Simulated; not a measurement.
# C4H10O3S at 8 levels of theory: results, times and hardware

C4H10O3S (SMILES CCOS(=O)OCC) has 18 atoms, and is taken here as neutral and with spin multiplicity 1. A run at the CCSD(T)/cc-pVDZ level (159 basis functions) needed 23 s, on 4 threads of an Intel Xeon 6975P-C (Granite Rapids). Every run below took under a minute.

Neighbour distances: S–O 1.45 to 1.65 Å, C–O 1.45 to 1.46 Å, C–C 1.51 Å, C–H 1.09 Å. Single points, computed with an electronic-structure code. Each one ran with 4 threads of an Intel Xeon 6975P-C (Granite Rapids).

| Method | Basis | Energy (hartree) | Dipole (D) | Wall time | Notes |
| --- | --- | --- | --- | --- | --- |
| PBE-D4 | def2-TZVPP | −781.85866 | 3.20 | 3.8 s | also forces |
| r²SCAN-D4 | def2-TZVPP | −782.23587 | 3.33 | 5.5 s | also forces |
| B3LYP-D4 | def2-TZVPP | −782.50733 | 3.37 | 7.9 s | also forces |
| PBE0-D4 | def2-TZVPP | −781.90110 | 3.38 | 7.6 s | also forces |
| ωB97M-V | def2-TZVPP | −782.28910 | 3.39 | 14 s | also forces |
| B2PLYP | def2-TZVPP | −782.03935 | – | 10 s |  |
| MP2 | cc-pVTZ (377 functions) | −781.13364 | – | 7.3 s |  |
| CCSD(T) | cc-pVDZ (159 functions) | −780.75300 | – | 23 s |  |

At the same numerical settings on the same kind of machine, r²SCAN-D4/def2-TZVPP took about 1.5 times as long as PBE-D4/def2-TZVPP, and ωB97M-V/def2-TZVPP about 3.7 times. No ratio to PBE-D4/def2-TZVPP is drawn for B2PLYP/def2-TZVPP, MP2/cc-pVTZ or CCSD(T)/cc-pVDZ, since the runs differ in settings.

The CCSD(T)/cc-pVDZ run was launched with `dft run input.yaml --threads 4 --pin off --max-ram 11264MiB --backend cpu --events-out ev --progress --plain --runs-dir out`.

Each time is the wall time of a single run on a host shared with other jobs, which makes it rough. The program was a development build of December 2026, and later builds may differ in speed. Unless noted, its times include a search for a lower state from other starts. Results belong to these settings; their convergence is not shown here.
